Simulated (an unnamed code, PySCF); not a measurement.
# C5H8N2S at 3 levels of theory: results, times and hardware

C5H8N2S (SMILES CCc1nnsc1C) has 16 atoms, and is taken here as neutral and with spin multiplicity 1. An NMR calculation at the PBE0/pcSseg-1 level (183 basis functions) finished in PySCF, on 1 thread of an Arm Neoverse V1.

Neighbour distances include: N–S 1.66 Å, C–S 1.72 Å, N–N 1.25 Å, C–N 1.35 Å. Single points, computed with the unnamed code. Each one ran with 4 threads of an Arm Neoverse V1.

| Method | Basis | Energy (hartree) | Wall time | Notes |
| --- | --- | --- | --- | --- |
| r²SCAN-D4 | def2-SVP (156 functions) | −702.46049 | 2.8 s | no search from other starts |
| HF | STO-3G (52 functions) | −692.31822 | 0.28 s |  |

No cost ratio is given, since the runs differ in settings.

Another geometry was used too. Neighbour distances include: N–S 1.66 Å, C–S 1.72 Å, N–N 1.25 Å, C–N 1.34 Å. NMR calculation with field gradients, run with PySCF 2.14.0 (with in-house routines). Settings: pcSseg-1 (183 functions); density fitting; PBE0 on 1 thread of an Arm Neoverse V1. Result: mean C shielding 111.9 ppm, mean H shielding 29.37 ppm, HOMO–LUMO gap 5.91 eV.

The r²SCAN-D4/def2-SVP run was launched with `dft run input.yaml --threads 4 --pin off --max-ram 7830MiB --events-out events.jsonl --progress --plain --runs-dir runs`.

Each time is the wall time of a single run on a shared host, where other jobs can slow it. The unnamed code was a development build of December 2026, and later builds may differ in speed. Unless noted, its times include a search for a lower state from other starts. The results hold for the settings shown, and need not be converged.
